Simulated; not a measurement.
# Timings for In2H2Br2F2: PBE0, CCSD(T) and more

In2H2Br2F2 has 8 atoms, and is taken here as neutral and with spin multiplicity 1. A run at the CCSD(T)/def2-SVP level (154 basis functions) needed 69 s, on 2 threads of an Intel Xeon 6975P-C (Granite Rapids). Every run below took under five minutes.

Neighbour distances: In–Br 2.56 to 3.14 Å, In–F 2.08 to 2.26 Å, In–H 1.70 Å, F–H 0.96 Å. No bond of normal length joins In2HBr2F and HF, which come within 2.13 Å. Single points, run with an electronic-structure code. Settings: core potential. Each run used 2 threads of an Intel Xeon 6975P-C (Granite Rapids).

| Method | Basis | Energy (hartree) | Correlation energy (hartree) | HOMO–LUMO gap (eV) | Dipole (D) | Wall time | Notes |
| --- | --- | --- | --- | --- | --- | --- | --- |
| PBE0 | def2-SVPD (208 functions) | −5728.14883 | – | 6.09 | 2.17 | 11 s | also forces |
| MP2 | def2-TZVPP (286 functions) | −5725.25769 | −1.63646 | – | – | 16 s | 28 frozen orbitals |
| CCSD(T) | def2-SVP (154 functions) | −5723.78537 | −1.05722 | – | – | 69 s | 28 frozen orbitals |

No ratio to PBE0/def2-SVPD is drawn for MP2/def2-TZVPP or CCSD(T)/def2-SVP, since the runs differ in settings.

The CCSD(T)/def2-SVP run was launched with `dft run input.yaml --threads 2 --pin off --max-ram 6090MiB --events-out events.jsonl --progress --plain --runs-dir runs`.

Times are wall-clock times, each measured once on a shared host, where other jobs can slow it. The program was a development build of December 2026, and later builds may differ in speed. Unless noted, its times include a search for a lower state from other starts. The results hold for the settings shown, and need not be converged.
